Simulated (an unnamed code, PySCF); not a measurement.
# How long does CCSD(T) take for C5H5BO2?

C5H5BO2 (SMILES C#CC#CCB(O)O) has 13 atoms, and is taken here as neutral and with spin multiplicity 1. A run at the CCSD(T)/def2-SVP level (137 basis functions) finished in 19 s in the unnamed code, on 4 threads of an Arm Neoverse V2.

Neighbour distances include: B–O 1.35 to 1.36 Å, C–C 1.20 to 1.44 Å, B–C 1.61 Å, O–H 0.96 Å. TDDFT calculations with polarisability, run with PySCF 2.14.0 (with in-house routines). Settings: density fitting. Hardware for each run: 1 thread of an AMD EPYC 9R14 (Zen 4).
- OLYP (IGLO-II, 206 functions; 1 singlet and 2 triplets): lowest singlet excitation 4.75 eV, HOMO–LUMO gap 4.73 eV
- B3LYP (def2-SVPD, 206 functions; 1 singlet and 5 triplets; continuum solvent, acetone): lowest singlet excitation 4.77 eV, HOMO–LUMO gap 6.27 eV
- PBE0 (def2-SVPD, 206 functions; 6 singlets and 2 triplets): lowest singlet excitation 4.79 eV, HOMO–LUMO gap 6.68 eV

No ratio to OLYP/IGLO-II is drawn for B3LYP/def2-SVPD or PBE0/def2-SVPD, since the runs differ in settings.

Another geometry was used too. Neighbour distances include: B–O 1.36 Å, C–C 1.22 to 1.45 Å, B–C 1.60 Å, O–H 0.97 Å. Single points, computed with the unnamed code. Each run used 4 threads of an Arm Neoverse V2.
- MP2 (def2-TZVPP, 318 functions; 8 frozen orbitals): 5.7 s; energy −368.15014 hartree, correlation energy −1.33688 hartree
- CCSD(T) (def2-SVP, 137 functions; 8 frozen orbitals): 19 s; energy −367.55366 hartree, correlation energy −1.16459 hartree

No ratio is drawn from the two times, since the runs differ in settings.

Another geometry was used too. Neighbour distances include: B–O 1.35 Å, C–C 1.20 to 1.44 Å, B–C 1.61 Å, O–H 0.96 Å. Single point, run with the unnamed code. Settings: def2-SVP (137 functions); no search from other starts. r²SCAN-D4 took 1.2 s on 4 threads of an Arm Neoverse V2. Result: energy −368.34153 hartree.

The CCSD(T)/def2-SVP run was launched with `dft run input.yaml --threads 4 --pin off --max-ram 7830MiB --events-out events.jsonl --progress --plain --runs-dir runs`.

Times are wall-clock times, each measured once on a host shared with other jobs, which makes it rough. The times of the unnamed code are those of a development build of December 2026. Unless noted, its times include a search for a lower state from other starts. Results belong to these settings; their convergence is not shown here.
